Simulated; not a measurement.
# Timings for Ni3Se2: PBE, r²SCAN and more

The system is a crystal of composition Ni3Se2. A relaxation of cell and atoms at the r²SCAN level (5 atoms, 12×12×12 k mesh) took 18 min, on 1 thread of an Arm Neoverse V1.

Starting cell: 5 atoms, space group R32, edges of 4.238 Å, angles of 90.4°, 15.22 Å³ per atom. Relaxations of cell and atoms, computed with an electronic-structure code. Settings: a 12×12×12 k mesh; no spin polarisation.

| Method | Basis | Relaxed volume (Å³/atom) | Gap (eV) | Wall time | Hardware | Notes |
| --- | --- | --- | --- | --- | --- | --- |
| PBE | PAW, 420 eV | 15.29 | none | 5.4 min | 1 thread, Intel Xeon Platinum 8375C (Ice Lake) |  |
| PBEsol | PAW, 420 eV | 14.49 | none | 11 min | 1 thread, Arm Neoverse V1 | also fields on a grid |
| r²SCAN | PAW, 500 eV | 14.87 | none | 18 min | 1 thread, Arm Neoverse V1 |  |

No ratio to PBE is drawn for r²SCAN, since the runs differ in hardware and settings.

The r²SCAN run was launched with `dft run input.yaml --threads 1 --pin off --max-ram 2560MiB --backend cpu --events-out ev --progress --plain --runs-dir out`.

Each time is the wall time of a single run on a host shared with other jobs, which makes it rough. The program was a development build of December 2026, and later builds may differ in speed. The results hold for the settings shown, and need not be converged.
